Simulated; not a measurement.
# Pd3Tl at 2 levels of theory: results, times and hardware

The system is a crystal of composition Pd3Tl. A relaxation of cell and atoms at the r²SCAN level (4 atoms, 12×12×12 k mesh) finished in 90 s, on 1 thread of an Arm Neoverse V2. Every run below took under five minutes.

Starting cell: 4 atoms, space group Pm-3m, edges of 4.036 Å, angles of 90°, 16.44 Å³ per atom. Relaxations of cell and atoms, computed with an electronic-structure code. Settings: no spin polarisation. Hardware for each run: 1 thread of an Arm Neoverse V2.
- PBE (plane waves to 420 eV with PAW; 4×4×4 mesh): 6.9 s; relaxed volume 16.99 Å³/atom, no gap
- r²SCAN (plane waves to 500 eV with PAW; 12×12×12 mesh): 90 s; relaxed volume 16.57 Å³/atom, no gap

No ratio is drawn from the two times, since the runs differ in settings.

The r²SCAN run was launched with `dft run input.yaml --threads 1 --pin off --max-ram 3072MiB --backend cpu --events-out ev --progress --plain --runs-dir out`.

Each time is the wall time of a single run on a shared host, where other jobs can slow it. The times of the program are those of a development build of December 2026. Results belong to these settings; their convergence is not shown here.
